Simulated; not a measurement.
How long does HSE06 take for LiGa31Sb32?

The system is a supercell of composition LiGa31Sb32. A run at the HSE06 level (64 atoms, 1×1×1 shifted k mesh) finished in 2.9 min, on one NVIDIA GB300 GPU and 8 threads of an Arm Neoverse V2. Every run below took under five minutes.

Cell: 64 atoms, edges of 12.227 Å, angles of 90°, 28.56 Å³ per atom. Single point with forces, populations and analysis of states, run with an electronic-structure code. Settings: plane waves to 420 eV with PAW; a 1×1×1 shifted k mesh; spin-polarised; symmetry off. HSE06 took 2.9 min on one NVIDIA GB300 GPU and 8 threads of an Arm Neoverse V2. Result: largest force 0.101 eV/Å.

At one k point in this cell, the results of HSE06 may be off.

Starting cell: 64 atoms, edges of 12.227 Å, angles of 90°, 28.56 Å³ per atom. Its atoms' positions may differ from those above. Relaxation of the atoms, computed with an electronic-structure code. Further output: populations. Settings: plane waves to 420 eV with PAW; a 1×1×1 shifted k mesh; no spin polarisation; symmetry off. PBEsol took 5.4 s on one NVIDIA GB200 GPU and 8 threads of an Arm Neoverse V2. Result: no gap.

The HSE06 run was launched with:
    dft run in.yaml --threads 8 --pin off --max-ram 118750MiB --runs-dir r --events-out ev --progress --plain --backend cuda --devices 0,

Times are wall-clock times, each measured once on a shared host, where other jobs can slow it. Other jobs may have used the GPU too. The times of the program are those of a development build of December 2026. With spin, its times can include a search for a lower state. The 1×1×1 mesh is coarse, and a denser one would cost more. Results belong to these settings; their convergence is not shown here.
